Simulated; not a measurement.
# Timings for AlSiH3O2: HF and r²SCAN

AlSiH3O2 (SMILES [O][SiH+][O][AlH2]) has 7 atoms, and is taken here with a charge of +1 and with spin multiplicity 2. A run at the r²SCAN-D4/def2-SVP level (79 basis functions) finished in 3.3 s, on 2 threads of an Arm Neoverse V1. Every run below took under ten seconds.

Neighbour distances: Si–O 1.50 to 1.66 Å, Al–O 1.66 Å, Si–H 1.45 Å, Al–H 1.57 Å. Single points, computed with an electronic-structure code. Settings: unrestricted. Hardware for each run: 2 threads of an Arm Neoverse V1.
- r²SCAN-D4 (def2-SVP, 79 functions; no search from other starts): 3.3 s; energy −683.46970 hartree
- HF (STO-3G, 31 functions): 0.70 s; energy −673.85803 hartree

No ratio is drawn from the two times, since the runs differ in settings.

The r²SCAN-D4/def2-SVP run was launched with `dft run input.yaml --threads 2 --pin off --max-ram 4350MiB --events-out events.jsonl --progress --plain --runs-dir runs`.

Each time is the wall time of a single run on a host shared with other jobs, which makes it rough. The times of the program are those of a development build of December 2026. Unless noted, its times include a search for a lower state from other starts. The results hold for the settings shown, and need not be converged.
